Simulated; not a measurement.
# ZnIn31O48: results and run times by method

The system is a supercell of composition ZnIn31O48 with a charge of +1 per cell. A run at the r²SCAN level (80 atoms, 1×1×1 k mesh) needed 7.9 s, on one NVIDIA H100 GPU and 4 threads of an AMD EPYC 7R13 (Zen 3).

Cell: 80 atoms, edges of 10.289 Å, angles of 90°, 13.61 Å³ per atom. Single points with forces, computed with an electronic-structure code. Settings: a 1×1×1 k mesh; no spin polarisation. Each run used one NVIDIA H100 GPU and 4 threads of an AMD EPYC 7R13 (Zen 3).
- PBE (plane waves to 420 eV with PAW (an earlier set); started from an earlier run): 1.6 s; gap 0.03 eV, largest force 0.027 eV/Å
- r²SCAN (plane waves to 500 eV with PAW (an earlier set)): 7.9 s; gap 0.04 eV, largest force 0.119 eV/Å

No cost ratio is given, since the runs differ in settings.

Each time is the wall time of a single run on a shared host, where other jobs can slow it. Other jobs may have used the GPU too. The times of the program are those of a development build of December 2026. Gaps lie between the cell's highest filled and lowest empty level on the k mesh. Results belong to these settings; their convergence is not shown here.
